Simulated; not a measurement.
Timings for C4H6Cl2GeO4: PBE, MP2 and more

C4H6Cl2GeO4 has 17 atoms, and is taken here as neutral and with spin multiplicity 1. A run at the MP2/def2-mTZVP level (270 basis functions) finished in 14 s, on 4 threads of an Arm Neoverse V1.

Neighbour distances include: Ge–Cl 2.14 Å, Ge–O 1.83 Å, C–O 1.22 to 1.36 Å, C–C 1.51 Å. Single points, run with an electronic-structure code. Settings: no search from other starts. Each run used 4 threads of an Arm Neoverse V1.

Method     Basis                       Energy (hartree)  Correlation energy (hartree)  HOMO–LUMO gap (eV)  Dipole (D)  Wall time  Notes
PBE-D4     def2-TZVP (406 functions)   −3453.56234       –                             3.95                3.99        10 s       started from an earlier run; also forces
B97M-V     def2-TZVP (406 functions)   −3454.03047       –                             4.74                –           36 s       started from an earlier run
r²SCAN-D4  def2-TZVP (406 functions)   −3454.44756       –                             4.52                –           17 s       started from an earlier run
PBE0-D4    def2-TZVP (406 functions)   −3453.68596       –                             6.57                –           23 s       started from an earlier run
PBE-QIDH   def2-TZVP (406 functions)   −3453.10394       –                             –                   –           35 s       27 frozen orbitals; started from an earlier run
MP2        def2-mTZVP (270 functions)  −3450.94479       −1.81244                      –                   –           14 s       27 frozen orbitals

No ratio to PBE-D4/def2-TZVP is drawn for the higher levels, since the runs differ in settings.

The MP2/def2-mTZVP run was launched with:
    dft run in.yaml --threads 4 --pin off --events-out ev --progress --plain --max-ram 6963MiB

Times are wall-clock times, each measured once on a host shared with other jobs, which makes it rough. The program was a development build of December 2026, and later builds may differ in speed. The results hold for the settings shown, and need not be converged.
